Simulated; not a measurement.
# Timings for GdAlGe: PBE and r²SCAN

The system is a periodic cell of composition GdAlGe. A run at the r²SCAN level (24 atoms, 3×3×3 k mesh) finished in 1.8 min, on 8 threads of an Arm Neoverse V1. Every run below took under five minutes.

Cell: 24 atoms, space group Cmcm, edges of 8.127, 8.127 and 8.172 Å, angles of 104.6°, 104.6° and 91.6°, 20.97 Å³ per atom. Single point with forces, stress, populations and fields on a grid, computed with an electronic-structure code. Settings: plane waves to 420 eV with PAW; a 3×3×3 k mesh; spin-polarised. PBE took 37 s on 8 threads of an AMD EPYC 7R43 (Zen 3). Result: no gap, pressure −0.1 GPa, largest force 0.023 eV/Å, net moment 55.77 μB.

Another cell: 24 atoms, space group Cmcm, edges of 8.100, 8.100 and 8.102 Å, angles of 104.5°, 104.5° and 91.4°, 20.67 Å³ per atom. Single point with forces, stress and populations, run with an electronic-structure code. Settings: plane waves to 500 eV with PAW; a 3×3×3 k mesh; spin-polarised. r²SCAN took 1.8 min on 8 threads of an Arm Neoverse V1. Result: no gap, pressure −0.1 GPa, largest force 0.043 eV/Å, net moment 56.60 μB.

The r²SCAN run was launched with `dft run input.yaml --threads 8 --pin off --max-ram 14336MiB --backend cpu --events-out ev --progress --plain --runs-dir out`.

Each time is the wall time of a single run on a host shared with other jobs, which makes it rough. The times of the program are those of a development build of December 2026. Some runs may not have reached the lowest state. Results belong to these settings; their convergence is not shown here.
